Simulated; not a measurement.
# Timings for CH6AlMgSi: HF and r²SCAN

CH6AlMgSi has 10 atoms, and is taken here as neutral and with spin multiplicity 2. A run at the r²SCAN-D4/def2-SVP level (98 basis functions) finished in 16 s, on 2 threads of an Intel Xeon at 2.5 GHz (Skylake/Cascade Lake).

Neighbour distances include: Al–Si 2.48 Å, Mg–Si 2.50 Å, Mg–Al 2.79 Å, Al–C 2.02 Å. Single points, run with an electronic-structure code. Settings: unrestricted. Each run used 2 threads of an Intel Xeon at 2.5 GHz (Skylake/Cascade Lake).

| Method | Basis | Energy (hartree) | Wall time | Notes |
| --- | --- | --- | --- | --- |
| r²SCAN-D4 | def2-SVP (98 functions) | −773.25088 | 16 s | no search from other starts |
| HF | STO-3G (38 functions) | −762.50265 | 4.8 s |  |

No cost ratio is given, since the runs differ in settings. ⟨S²⟩ of the unrestricted determinant reaches 1.38, against 0.75 for a pure spin state. A busy host probably lengthened the run of HF/STO-3G.

The r²SCAN-D4/def2-SVP run was launched with `dft run input.yaml --threads 2 --pin off --max-ram 4350MiB --events-out events.jsonl --progress --plain --runs-dir runs`.

Times are wall-clock times, each measured once on a shared host, where other jobs can slow it. The times of the program are those of a development build of December 2026. Unless noted, its times include a search for a lower state from other starts. The results hold for the settings shown, and need not be converged.
